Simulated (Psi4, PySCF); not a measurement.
# C2H2BF

C2H2BF (SMILES [CH+]=[C]BF) has 6 atoms, and is taken here with a charge of +1 and with spin multiplicity 2.

Neighbour distances include: B–F 1.27 Å, C–C 1.22 Å, B–C 1.50 Å, C–H 1.07 Å. Single points, computed with Psi4 1.11. Settings: unrestricted.

| Method | Basis | Energy (hartree) | Correlation energy (hartree) | Wall time | Hardware | Notes |
| --- | --- | --- | --- | --- | --- | --- |
| r²SCAN | 6-31G (40 functions) | −201.52718 | – | 31 s | 1 thread, AMD EPYC 7B13 (Zen 3) |  |
| HF | def2-SVP (66 functions) | −200.48995 | – | 2.5 s | 1 thread, Intel Xeon Platinum 8375C (Ice Lake) |  |
| B3LYP | aug-cc-pVDZ (110 functions) | −201.70843 | – | 50 s | 1 thread, Intel Xeon Platinum 8375C (Ice Lake) |  |
| PBE0 | def2-SVP (66 functions) | −201.30158 | – | 21 s | 1 thread, Intel Xeon Platinum 8375C (Ice Lake) | also forces |
| PTPSS | def2-SVP (66 functions) | −201.32045 | – | 11 s | 1 thread, Intel Xeon 6975P-C (Granite Rapids) | no frozen orbitals; density fitting; density fitting for correlation |
| MP2 | def2-SVP (66 functions) | −200.94921 | −0.45926 | 3.0 s | 1 thread, Intel Xeon Platinum 8375C (Ice Lake) | 4 frozen orbitals |

No ratio to r²SCAN/6-31G is drawn for the higher levels, since the runs differ in hardware and settings.

The geometry is the same as above. Single point, computed with PySCF 2.14.0. Settings: CRENBL (72 functions); unrestricted; core potential; CCSD(T) on 1 thread of an Arm Neoverse V2. Result: energy −38.69803 hartree, correlation energy −0.37642 hartree.

The CCSD(T)/CRENBL run was launched with `OMP_NUM_THREADS=1 python job.py`.

Times are wall-clock times, each measured once on a host shared with other jobs, which makes it rough. Results belong to these settings; their convergence is not shown here.
